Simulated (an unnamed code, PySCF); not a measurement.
# The cost of calculations on C3H7

C3H7 (SMILES C[CH+]C) has 10 atoms, and is taken here with a charge of +1 and with spin multiplicity 1. A run at the CCSD(T)/cc-pVDZ level (77 basis functions) finished in 10 s in the unnamed code, on 1 thread of an Arm Neoverse V1.

Neighbour distances: C–C 1.43 Å, C–H 1.09 to 1.12 Å. Single points, run with the unnamed code. Settings: cc-pVDZ (77 functions). Each run used 1 thread of an Arm Neoverse V1.

| Method | Energy (hartree) | Correlation energy (hartree) | HOMO–LUMO gap (eV) | Wall time | Notes |
| --- | --- | --- | --- | --- | --- |
| BLYP | −118.13164 | – | 5.02 | 4.5 s |  |
| PBE | −118.03481 | – | 4.93 | 4.5 s |  |
| r²SCAN | −118.13183 | – | 5.55 | 8.1 s |  |
| HF | −117.39125 | – | 15.68 | 1.6 s |  |
| B3LYP | −118.21237 | – | 7.10 | 4.8 s |  |
| HSE06 | −118.05255 | – | 6.74 | 5.1 s |  |
| PBE0 | −118.05999 | – | 7.54 | 4.8 s |  |
| PBE-QIDH | −118.00959 | – | – | 6.9 s | 3 frozen orbitals |
| MP2 | −117.79049 | −0.39924 | – | 1.8 s | 3 frozen orbitals |
| RPA@PBE | −118.06548 | −0.70277 | – | 8.1 s | 3 frozen orbitals |
| CCSD(T) | −117.85108 | −0.45984 | – | 10 s | 3 frozen orbitals |

At the same numerical settings on the same kind of machine, PBE-QIDH took about 1.5 times as long as PBE, MP2 about 0.40 times and RPA@PBE about 1.8 times. A ratio under one can come from fewer iterations or a quieter host. No ratio to PBE is drawn for CCSD(T), since the runs differ in settings. MP2 gives 87 % of the correlation energy of CCSD(T).

Another geometry was used too. Neighbour distances: C–C 1.43 Å, C–H 1.10 to 1.12 Å. Single points, computed with PySCF 2.14.0 (with in-house routines). Settings: ma-def2-TZVP (147 functions); density fitting. Each run used 1 thread of an Arm Neoverse V1.

| Method | Energy (hartree) | HOMO–LUMO gap (eV) |
| --- | --- | --- |
| OPBE | −118.20432 | 4.88 |
| TPSS-D3(BJ) | −118.28031 | 5.20 |
| PBE0-D3(BJ) | −118.09998 | 7.43 |

No ratio to OPBE is drawn for TPSS-D3(BJ) or PBE0-D3(BJ), because of different settings or a very short run.

The CCSD(T)/cc-pVDZ run was launched with `dft run run.yaml --threads 1 --pin off --max-ram 2610MiB --events-out events.jsonl --progress --plain --runs-dir runs`.

Each time is the wall time of a single run on a shared host, where other jobs can slow it. The unnamed code was a development build of December 2026, and later builds may differ in speed. Unless noted, its times include a search for a lower state from other starts. Results belong to these settings; their convergence is not shown here.
